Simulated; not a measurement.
C6H7BO at 2 levels of theory: results, times and hardware

C6H7BO has 15 atoms, and is taken here as neutral and with spin multiplicity 1. A run at the r²SCAN-D4/def2-SVP level (147 basis functions) needed 3.9 s, on 2 threads of an Arm Neoverse V1. Every run below took under ten seconds.

Neighbour distances include: C–O 1.21 Å, C–C 1.39 to 1.48 Å, B–C 1.67 to 1.77 Å, C–H 1.07 to 1.11 Å. Single points, computed with an electronic-structure code. Each one ran with 2 threads of an Arm Neoverse V1.

Method     Basis                     Energy (hartree)  HOMO–LUMO gap (eV)  Wall time  Notes
r²SCAN-D4  def2-SVP (147 functions)  −332.42663        2.83                3.9 s      no search from other starts
HF         STO-3G (47 functions)     −326.60985        –                   0.36 s

No cost ratio is given, since the runs differ in settings.

The r²SCAN-D4/def2-SVP run was launched with:
    dft run input.yaml --threads 2 --pin off --max-ram 5220MiB --events-out events.jsonl --progress --plain --runs-dir runs

Times are wall-clock times, each measured once on a shared host, where other jobs can slow it. The program was a development build of December 2026, and later builds may differ in speed. Unless noted, its times include a search for a lower state from other starts. The results hold for the settings shown, and need not be converged.
